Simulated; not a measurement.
Timings for CH6BNOSi: LDA and ωB97M-V

CH6BNOSi (SMILES NB1OC[SiH2]1) has 11 atoms, and is taken here as neutral and with spin multiplicity 3, which need not be its ground state. A run at the ωB97M-V/aug-cc-pVDZ level (173 basis functions) needed 15 s, on 4 threads of an AMD EPYC 7B13 (Zen 3). Every run below took under a minute.

Neighbour distances include: Si–C 1.92 Å, B–Si 2.02 Å, C–O 1.45 Å, B–O 1.38 Å. Single point, computed with an electronic-structure code. Settings: def2-TZVPD (248 functions); unrestricted. LDA took 12 s on 4 threads of an AMD EPYC 7B13 (Zen 3). Result: energy −483.18136 hartree.

Another geometry was used too. Neighbour distances include: Si–C 1.81 Å, B–Si 2.04 Å, C–O 1.36 Å, B–O 1.54 Å. The geometry need not be a minimum. Single point with forces, run with an electronic-structure code. Settings: aug-cc-pVDZ (173 functions); restricted open-shell; no search from other starts; density fitting. ωB97M-V took 15 s on 4 threads of an AMD EPYC 7B13 (Zen 3). Result: energy −485.74139 hartree, dipole 0.44 D.

The ωB97M-V/aug-cc-pVDZ run was launched with:
    dft run in.yaml --threads 4 --pin off --events-out ev --progress --plain --max-ram 10444MiB

Times are wall-clock times, each measured once on a host shared with other jobs, which makes it rough. The program was a development build of December 2026, and later builds may differ in speed. Unless noted, its times include a search for a lower state from other starts. The results hold for the settings shown, and need not be converged.
